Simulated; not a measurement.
The cost of calculations on C3H7AlF2

C3H7AlF2 (SMILES C[CH](C)[Al]([F])[F]) has 13 atoms, and is taken here as neutral and with spin multiplicity 1. A run at the CCSD(T)/def2-TZVPP level (295 basis functions) took 7.6 min, on 4 threads of an Arm Neoverse V2.

Neighbour distances: Al–F 1.65 Å, Al–C 1.95 Å, C–C 1.53 Å, C–H 1.09 to 1.10 Å. Single points, computed with an electronic-structure code. Each one ran with 4 threads of an Arm Neoverse V2.

Method     Basis                       Energy (hartree)  Correlation energy (hartree)  HOMO–LUMO gap (eV)  Dipole (D)  Wall time  Notes
LDA        def2-TZVPP (295 functions)  −557.50311        –                             5.24                –           1.6 s
revPBE-D4  def2-TZVPP (295 functions)  −560.81614        –                             5.46                –           2.9 s
B97M-V     def2-TZVPP (295 functions)  −560.82732        –                             5.79                –           13 s
r²SCAN-D4  def2-TZVPP (295 functions)  −560.77467        –                             6.03                2.26        7.0 s      also forces
BHLYP-D4   def2-TZVPP (295 functions)  −560.82218        –                             9.38                –           4.4 s
HSE06-D4   def2-TZVPP (295 functions)  −560.48579        –                             6.71                –           4.8 s
PBE0-D4    def2-TZVPP (295 functions)  −560.50804        –                             7.48                –           4.3 s
B2PLYP     def2-TZVPP (295 functions)  −560.62443        –                             –                   –           8.5 s      10 frozen orbitals
MP2        def2-QZVPP (565 functions)  −559.99917        −1.19414                      –                   –           39 s       10 frozen orbitals
RPA@PBE    def2-TZVPP (295 functions)  −560.47609        −1.75987                      –                   –           8.5 s      10 frozen orbitals
CCSD(T)    def2-TZVPP (295 functions)  −559.96248        −1.18044                      –                   –           7.6 min    10 frozen orbitals

With matching settings and hardware, B2PLYP/def2-TZVPP took about 5.2 times as long as LDA/def2-TZVPP, RPA@PBE/def2-TZVPP about 5.2 times and CCSD(T)/def2-TZVPP about 280 times. No ratio to LDA/def2-TZVPP is drawn for r²SCAN-D4/def2-TZVPP or MP2/def2-QZVPP, since the runs differ in settings.

The CCSD(T)/def2-TZVPP run was launched with:
    dft run in.yaml --threads 4 --pin off --events-out ev --progress --plain --max-ram 11315MiB

Times are wall-clock times, each measured once on a shared host, where other jobs can slow it. The times of the program are those of a development build of December 2026. Unless noted, its times include a search for a lower state from other starts. The results hold for the settings shown, and need not be converged.
